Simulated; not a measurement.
Timings for CH7AlOSi: LDA, CCSD(T) and more

CH7AlOSi (SMILES [CH3][Al]([OH])[SiH3]) has 11 atoms, and is taken here as neutral and with spin multiplicity 1. A run at the CCSD(T)/def2-TZVPP level (244 basis functions) finished in 4.5 min, on 2 threads of an Intel Xeon Platinum 8488C (Sapphire Rapids). Every run below took under five minutes.

Neighbour distances include: Al–Si 2.46 Å, Al–O 1.70 Å, Al–C 1.94 Å, Si–H 1.49 Å. Single points, run with an electronic-structure code. Hardware for each run: 2 threads of an Intel Xeon Platinum 8488C (Sapphire Rapids).

Method     Basis                       Energy (hartree)  Correlation energy (hartree)  HOMO–LUMO gap (eV)  Dipole (D)  Wall time  Notes
LDA        def2-TZVPP (244 functions)  −646.41710        –                             4.28                –           1.4 s
revPBE-D4  def2-TZVPP (244 functions)  −649.45645        –                             4.41                –           2.0 s
B97M-V     def2-TZVPP (244 functions)  −649.43510        –                             4.72                –           7.0 s
r²SCAN-D4  def2-TZVPP (244 functions)  −649.47351        –                             4.84                0.13        4.3 s      also forces
HSE06-D4   def2-TZVPP (244 functions)  −649.20459        –                             5.48                –           3.6 s
PBE0-D4    def2-TZVPP (244 functions)  −649.22412        –                             6.24                –           3.1 s
ωB97X-V    def2-TZVPP (244 functions)  −649.46589        –                             10.42               –           8.0 s
B2PLYP     def2-TZVPP (244 functions)  −649.26142        –                             –                   –           6.0 s      12 frozen orbitals
MP2        def2-QZVPP (464 functions)  −648.48386        −0.67576                      –                   –           27 s       12 frozen orbitals
RPA@PBE    def2-TZVPP (244 functions)  −648.82740        −1.09271                      –                   –           7.0 s      12 frozen orbitals
CCSD(T)    def2-TZVPP (244 functions)  −648.48731        −0.70108                      –                   –           4.5 min    12 frozen orbitals

At the same numerical settings on the same kind of machine, B2PLYP/def2-TZVPP took about 4.3 times as long as LDA/def2-TZVPP, RPA@PBE/def2-TZVPP about 5.0 times and CCSD(T)/def2-TZVPP about 190 times. No ratio to LDA/def2-TZVPP is drawn for r²SCAN-D4/def2-TZVPP or MP2/def2-QZVPP, since the runs differ in settings.

The CCSD(T)/def2-TZVPP run was launched with:
    dft run in.yaml --threads 2 --pin off --events-out ev --progress --plain --max-ram 4352MiB

Each time is the wall time of a single run on a shared host, where other jobs can slow it. The program was a development build of December 2026, and later builds may differ in speed. Unless noted, its times include a search for a lower state from other starts. The results hold for the settings shown, and need not be converged.
